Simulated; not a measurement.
# What PBE and CCSD(T) cost for B2H4SO

B2H4SO has 8 atoms, and is taken here as neutral and with spin multiplicity 1. A run at the CCSD(T)/def2-TZVPP level (191 basis functions) took 84 s, on 2 threads of an Arm Neoverse N1. Every run below took under five minutes.

Neighbour distances: B–S 1.77 Å, B–O 1.20 Å, S–H 1.34 Å, B–H 1.17 to 1.19 Å. No bond of normal length joins BHO and BH3S, which come within 3.03 Å. Single points, computed with an electronic-structure code. Settings: def2-TZVPP (191 functions). Each one ran with 2 threads of an Arm Neoverse N1.

| Method | Energy (hartree) | Correlation energy (hartree) | HOMO–LUMO gap (eV) | Wall time | Notes |
| --- | --- | --- | --- | --- | --- |
| PBE-D4 | −525.28723 | – | – | 3.1 s |  |
| r²SCAN-D4 | −525.52356 | – | – | 6.0 s |  |
| B3LYP-D4 | −525.66891 | – | – | 4.3 s |  |
| PBE0-D4 | −525.32936 | – | 7.23 | 4.4 s |  |
| ωB97M-V | −525.55117 | – | – | 13 s |  |
| CCSD(T) | −524.88726 | −0.68215 | – | 84 s | 8 frozen orbitals |

At the same numerical settings on the same kind of machine, r²SCAN-D4 took about 2.0 times as long as PBE-D4, ωB97M-V about 4.3 times and CCSD(T) about 27 times.

The CCSD(T) run was launched with `dft run in.yaml --threads 2 --pin off --events-out ev --progress --plain --max-ram 4352MiB`.

Each time is the wall time of a single run on a host shared with other jobs, which makes it rough. The program was a development build of December 2026, and later builds may differ in speed. Unless noted, its times include a search for a lower state from other starts. Results belong to these settings; their convergence is not shown here.
